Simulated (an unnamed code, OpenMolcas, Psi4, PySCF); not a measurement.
# The cost of calculations on NOCl

NOCl has 3 atoms, and is taken here with a charge of +1 and with spin multiplicity 2. A run at the CCSD(T)/def2-QZVPP level (177 basis functions) needed 3.2 min in the unnamed code, on 2 threads of an AMD EPYC 7R13 (Zen 3).

Neighbour distances: N–Cl 1.94 Å, N–O 1.13 Å. Single points, computed with the unnamed code. Settings: unrestricted.

| Method | Basis | Energy (hartree) | Correlation energy (hartree) | Wall time | Hardware | Notes |
| --- | --- | --- | --- | --- | --- | --- |
| PBE | cc-pVTZ (94 functions) | −589.44653 | – | 12 s | 1 thread, Arm Neoverse V2 |  |
| revPBE | cc-pVTZ (94 functions) | −589.65154 | – | 11 s | 1 thread, Arm Neoverse V2 |  |
| r²SCAN | cc-pVTZ (94 functions) | −589.65874 | – | 35 s | 1 thread, Arm Neoverse V2 |  |
| HF | cc-pVTZ (94 functions) | −588.39791 | – | 11 s | 1 thread, Arm Neoverse V2 |  |
| HSE06 | cc-pVTZ (94 functions) | −589.44173 | – | 14 s | 1 thread, Arm Neoverse V2 |  |
| PBE0 | cc-pVTZ (94 functions) | −589.45448 | – | 12 s | 1 thread, Arm Neoverse V2 |  |
| ωB97M-V | cc-pVTZ (94 functions) | −589.69120 | – | 81 s | 1 thread, Arm Neoverse V2 |  |
| B2PLYP | cc-pVTZ (94 functions) | −589.53658 | – | 20 s | 1 thread, Arm Neoverse V2 | 7 frozen orbitals |
| MP2 | cc-pVTZ (94 functions) | −588.96755 | −0.56964 | 17 s | 1 thread, Arm Neoverse V2 | 7 frozen orbitals |
| RPA@PBE | cc-pVTZ (94 functions) | −589.29137 | −0.95651 | 19 s | 1 thread, Arm Neoverse V2 | 7 frozen orbitals |
| CCSD(T) | cc-pVTZ (94 functions) | −589.03376 | −0.63586 | 38 s | 1 thread, Arm Neoverse V2 | 7 frozen orbitals |
| CCSD(T) | def2-QZVPP (177 functions) | −589.09389 | −0.67932 | 3.2 min | 2 threads, AMD EPYC 7R13 (Zen 3) | 7 frozen orbitals |
| CCSDT | STO-3G (19 functions) | −581.91601 | −0.17847 | 2.4 s | 1 thread, Arm Neoverse V1 | 7 frozen orbitals |
| CCSDT(Q) | STO-3G (19 functions) | −581.91774 | −0.18020 | 4.8 s | 1 thread, Arm Neoverse V1 | 7 frozen orbitals |
| CCSDTQ | STO-3G (19 functions) | −581.91747 | −0.17993 | 83 s | 1 thread, Arm Neoverse V1 | 7 frozen orbitals |
| full CI | STO-3G (19 functions) | −581.91778 | – | 1.9 s | 1 thread, Arm Neoverse V1 | 7 frozen orbitals |

No ratio to PBE/cc-pVTZ is drawn for the higher levels, because of different hardware or settings or searches for a lower state. ⟨S²⟩ of the unrestricted determinant reaches 1.02, against 0.75 for a pure spin state. MP2/cc-pVTZ gives 90 % of the correlation energy of CCSD(T)/cc-pVTZ. The T1 diagnostic reaches 0.071, so coupled cluster is less dependable here than usual.

The geometry is the same as above. Single points, computed with Psi4 1.11. Settings: cc-pVTZ (94 functions); unrestricted.

| Method | Energy (hartree) | Correlation energy (hartree) | Hardware | Notes |
| --- | --- | --- | --- | --- |
| PBE | −589.44653 | – | 1 thread, Intel Xeon Platinum 8488C (Sapphire Rapids) | also forces |
| r²SCAN | −589.65869 | – | 1 thread, Intel Xeon Platinum 8488C (Sapphire Rapids) |  |
| HF | −588.39791 | – | 1 thread, Intel Xeon at 2.5 GHz (Skylake/Cascade Lake) |  |
| ωB97M-V | −589.69120 | – | 1 thread, Intel Xeon at 2.5 GHz (Skylake/Cascade Lake) |  |
| DSD-PBEP86 | −589.23608 | – | 1 thread, Intel Xeon at 2.5 GHz (Skylake/Cascade Lake) | 7 frozen orbitals; density fitting for correlation |
| MP2 | −588.96755 | −0.56964 | 1 thread, Intel Xeon at 2.5 GHz (Skylake/Cascade Lake) | 7 frozen orbitals |
| MP3 | −588.97830 | −0.58039 | 1 thread, Intel Xeon at 2.5 GHz (Skylake/Cascade Lake) | 7 frozen orbitals |
| CCSD(T) | −589.03376 | −0.63586 | 1 thread, Intel Xeon at 2.5 GHz (Skylake/Cascade Lake) | 7 frozen orbitals |

⟨S²⟩ of the unrestricted determinant reaches 0.98, against 0.75 for a pure spin state. MP2 gives 90 % of the correlation energy of CCSD(T). The T1 diagnostic reaches 0.066, so coupled cluster is less dependable here than usual.

The geometry is the same as above. Single points, run with PySCF 2.14.0. Settings: cc-pVTZ (94 functions); unrestricted. Hardware for each run: 1 thread of an Arm Neoverse V1.

| Method | Energy (hartree) | Correlation energy (hartree) | Notes |
| --- | --- | --- | --- |
| PBE | −589.44653 | – |  |
| r²SCAN | −589.65873 | – |  |
| B3LYP | −589.75973 | – |  |
| B2PLYP | −589.53658 | – | 7 frozen orbitals |
| CCSD(T) | −589.03376 | −0.63586 | 7 frozen orbitals |

⟨S²⟩ of the unrestricted determinant reaches 0.98, against 0.75 for a pure spin state. The T1 diagnostic reaches 0.046, so coupled cluster is less dependable here than usual.

The geometry is the same as above. Single points, run with OpenMolcas 26.06.

| Method | Basis | Energy (hartree) | Hardware | Notes |
| --- | --- | --- | --- | --- |
| PBE | cc-pVTZ (94 functions) | −589.44653 | 1 thread, Intel Xeon Platinum 8259CL (Cascade Lake) | unrestricted |
| r²SCAN | cc-pVTZ (94 functions) | −589.65876 | 1 thread, Intel Xeon Platinum 8259CL (Cascade Lake) | unrestricted |
| HF | cc-pVTZ (94 functions) | −588.39791 | 1 thread, Intel Xeon Platinum 8259CL (Cascade Lake) | unrestricted |
| B3LYP | cc-pVTZ (94 functions) | −589.75973 | 1 thread, Intel Xeon Platinum 8259CL (Cascade Lake) | unrestricted |
| CCSD | STO-3G (19 functions) | −581.90711 | 1 thread, AMD EPYC 9R14 (Zen 4) | 7 frozen orbitals; restricted open-shell |

⟨S²⟩ of the unrestricted determinant reaches 0.98, against 0.75 for a pure spin state.

The CCSD(T)/def2-QZVPP run was launched with `dft run input.yaml --threads 2 --pin off --max-ram 5120MiB --backend cpu --events-out ev --progress --plain --runs-dir out`.

Each time is the wall time of a single run on a host shared with other jobs, which makes it rough. The unnamed code was a development build of December 2026, and later builds may differ in speed. Unless noted, its times include a search for a lower state from other starts. The results hold for the settings shown, and need not be converged.
